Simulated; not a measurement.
# Sc6HF17 at 2 levels of theory: results, times and hardware

The system is a supercell of composition Sc6HF17. A run at the r²SCAN level (24 atoms, 3×3×3 k mesh) took 2.2 min, on 1 thread of an Arm Neoverse V2. Every run below took under five minutes.

Starting cell: 24 atoms, edges of 7.816, 7.816 and 8.023 Å, angles of 90°, 90° and 120°, 17.69 Å³ per atom. Relaxation of the atoms, run with an electronic-structure code. Further output: populations and field gradients. Settings: plane waves to 420 eV with PAW; a 3×3×3 k mesh; no spin polarisation. PBE took 2.5 min on 1 thread of an Arm Neoverse V2. Result: gap 4.26 eV.

Cell: 24 atoms, edges of 7.816, 7.816 and 8.023 Å, angles of 90°, 90° and 120°, 17.69 Å³ per atom. Its atoms' positions may differ from those above. Single point with forces, stress, populations and field gradients, computed with an electronic-structure code. Settings: plane waves to 500 eV with PAW; a 3×3×3 k mesh; no spin polarisation. r²SCAN took 2.2 min on 1 thread of an Arm Neoverse V2. Result: gap 4.82 eV, pressure −0.2 GPa, largest force 0.120 eV/Å.

The r²SCAN run was launched with `dft run input.yaml --threads 1 --pin off --max-ram 3072MiB --backend cpu --events-out ev --progress --plain --runs-dir out`.

Times are wall-clock times, each measured once on a host shared with other jobs, which makes it rough. The times of the program are those of a development build of December 2026. Gaps lie between the cell's highest filled and lowest empty level on the k mesh. Results belong to these settings; their convergence is not shown here.
